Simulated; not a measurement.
# The cost of calculations on Ta2S4

Ta2S4 has 6 atoms, and is taken here with a charge of +1 and with spin multiplicity 2. A run at the CCSD(T)/def2-SVP level (136 basis functions) took 2.9 min, on 4 threads of an Arm Neoverse V2, building on an earlier run.

Neighbour distances: Ta–Ta 2.48 Å, Ta–S 2.36 to 3.31 Å, S–S 2.12 Å. Single points, computed with an electronic-structure code. Settings: unrestricted; no search from other starts; core potential; started from an earlier run. Each one ran with 4 threads of an Arm Neoverse V2.

| Method | Basis | Energy (hartree) | Correlation energy (hartree) | Wall time | Notes |
| --- | --- | --- | --- | --- | --- |
| LDA | def2-TZVP (228 functions) | −1701.17295 | – | 4.1 s |  |
| revPBE-D4 | def2-TZVP (228 functions) | −1706.68281 | – | 9.0 s |  |
| B97M-V | def2-TZVP (228 functions) | −1706.40480 | – | 34 s |  |
| r²SCAN-D4 | def2-TZVP (228 functions) | −1706.76810 | – | 59 s |  |
| PBE0-D4 | def2-TZVP (228 functions) | −1706.23681 | – | 38 s |  |
| MP2 | def2-TZVP (228 functions) | −1704.22568 | −1.35613 | 14 s | 20 frozen orbitals |
| CCSD(T) | def2-SVP (136 functions) | −1703.40933 | −1.13938 | 2.9 min | 20 frozen orbitals |

No ratio to LDA/def2-TZVP is drawn for the higher levels, because of different settings or a start from an earlier run. ⟨S²⟩ of the unrestricted determinant reaches 1.13, against 0.75 for a pure spin state. The T1 diagnostic reaches 0.063, so coupled cluster is less dependable here than usual.

The CCSD(T)/def2-SVP run was launched with `dft run in.yaml --threads 4 --pin off --events-out ev --progress --plain --max-ram 4787MiB`.

Times are wall-clock times, each measured once on a shared host, where other jobs can slow it. The times of the program are those of a development build of December 2026. The results hold for the settings shown, and need not be converged.
